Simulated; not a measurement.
# C6H7NO2: results and run times by method

C6H7NO2 (SMILES C=C(C=CC=O)NC=O) has 16 atoms, and is taken here as neutral and with spin multiplicity 1. A run at the CCSD(T)/def2-SVP level (161 basis functions) took 5.0 min, on 2 threads of an AMD EPYC (Zen 3). Every run below took under ten minutes.

Neighbour distances include: C–O 1.22 Å, C–N 1.38 to 1.41 Å, C–C 1.36 to 1.47 Å, N–H 1.02 Å. Single points, computed with an electronic-structure code. Each one ran with 2 threads of an AMD EPYC (Zen 3).

| Method | Basis | Energy (hartree) | Correlation energy (hartree) | Wall time | Notes |
| --- | --- | --- | --- | --- | --- |
| MP2 | def2-TZVPP (377 functions) | −437.20014 | −1.61308 | 75 s | 9 frozen orbitals |
| CCSD(T) | def2-SVP (161 functions) | −436.50231 | −1.41593 | 5.0 min | 9 frozen orbitals |

No ratio is drawn from the two times, since the runs differ in settings.

Another geometry was used too. Neighbour distances include: C–O 1.21 Å, C–N 1.35 to 1.40 Å, C–C 1.33 to 1.48 Å, N–H 1.01 Å. Single point, computed with an electronic-structure code. Settings: def2-SVP (161 functions); no search from other starts. r²SCAN-D4 took 8.7 s on 2 threads of an AMD EPYC (Zen 3). Result: energy −437.43435 hartree, HOMO–LUMO gap 3.11 eV.

The CCSD(T)/def2-SVP run was launched with `dft run input.yaml --threads 2 --pin off --max-ram 5220MiB --events-out events.jsonl --progress --plain --runs-dir runs`.

Each time is the wall time of a single run on a shared host, where other jobs can slow it. The program was a development build of December 2026, and later builds may differ in speed. Unless noted, its times include a search for a lower state from other starts. Results belong to these settings; their convergence is not shown here.
